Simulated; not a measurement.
# How long does CCSD(T) take for CH5ClOSn?

CH5ClOSn (SMILES [CH3][SnH]([OH])[Cl]) has 9 atoms, and is taken here as neutral and with spin multiplicity 1. A run at the CCSD(T)/def2-TZVPP level (224 basis functions) needed 2.4 min, on 4 threads of an Arm Neoverse V1. Every run below took under five minutes.

Neighbour distances include: Sn–Cl 2.34 Å, Sn–O 1.96 Å, Sn–C 2.11 Å, Sn–H 1.71 Å. Single points, computed with an electronic-structure code. Settings: core potential. Hardware for each run: 4 threads of an Arm Neoverse V1.

| Method | Basis | Energy (hartree) | Correlation energy (hartree) | HOMO–LUMO gap (eV) | Dipole (D) | Wall time | Notes |
| --- | --- | --- | --- | --- | --- | --- | --- |
| BLYP-D4 | def2-TZVPP (224 functions) | −790.88520 | – | 5.36 | – | 2.5 s |  |
| revPBE-D4 | def2-TZVPP (224 functions) | −790.90888 | – | 5.48 | – | 1.9 s |  |
| B97M-V | def2-TZVPP (224 functions) | −790.83188 | – | 6.19 | – | 8.5 s |  |
| r²SCAN-D4 | def2-TZVPP (224 functions) | −790.95976 | – | 6.12 | 2.21 | 4.6 s | also forces |
| HSE06-D4 | def2-TZVPP (224 functions) | −790.68143 | – | 7.11 | – | 4.2 s |  |
| LC-ωPBE | def2-TZVPP (224 functions) | −790.81526 | – | 12.88 | – | 2.2 s |  |
| PBE0-D4 | def2-TZVPP (224 functions) | −790.69722 | – | 7.89 | – | 4.3 s |  |
| B2PLYP | def2-TZVPP (224 functions) | −790.54216 | – | – | – | 5.5 s | 11 frozen orbitals |
| MP2 | def2-QZVPP (416 functions) | −789.84878 | −1.20450 | – | – | 21 s | 11 frozen orbitals |
| RPA@PBE | def2-TZVPP (224 functions) | −790.02181 | −1.45587 | – | – | 6.0 s | 11 frozen orbitals |
| CCSD(T) | def2-TZVPP (224 functions) | −789.62492 | −1.00184 | – | – | 2.4 min | 11 frozen orbitals |

With matching settings and hardware, B2PLYP/def2-TZVPP took about 2.2 times as long as BLYP-D4/def2-TZVPP, RPA@PBE/def2-TZVPP about 2.4 times and CCSD(T)/def2-TZVPP about 58 times. No ratio to BLYP-D4/def2-TZVPP is drawn for r²SCAN-D4/def2-TZVPP or MP2/def2-QZVPP, since the runs differ in settings.

Neighbour distances at the start include: Sn–Cl 2.41 Å, Sn–O 1.96 Å, Sn–C 2.15 Å, Sn–H 1.74 Å. Geometry optimisations, run with an electronic-structure code. Settings: def2-SVP (97 functions); core potential.

| Method | Energy (hartree) | Dipole (D) | Wall time | Hardware |
| --- | --- | --- | --- | --- |
| r²SCAN-D4 | −790.63912 | 2.83 | 13 s | 2 threads, AMD EPYC 9R45 (Zen 5) |
| CAM-B3LYP | −790.59100 | 2.57 | 41 s | 2 threads, Arm Neoverse V2 |

No cost ratio is given, since the runs differ in hardware.

The CCSD(T)/def2-TZVPP run was launched with `dft run in.yaml --threads 4 --pin off --events-out ev --progress --plain --max-ram 10444MiB`.

Each time is the wall time of a single run on a host shared with other jobs, which makes it rough. The times of the program are those of a development build of December 2026. Unless noted, its times include a search for a lower state from other starts. Results belong to these settings; their convergence is not shown here.
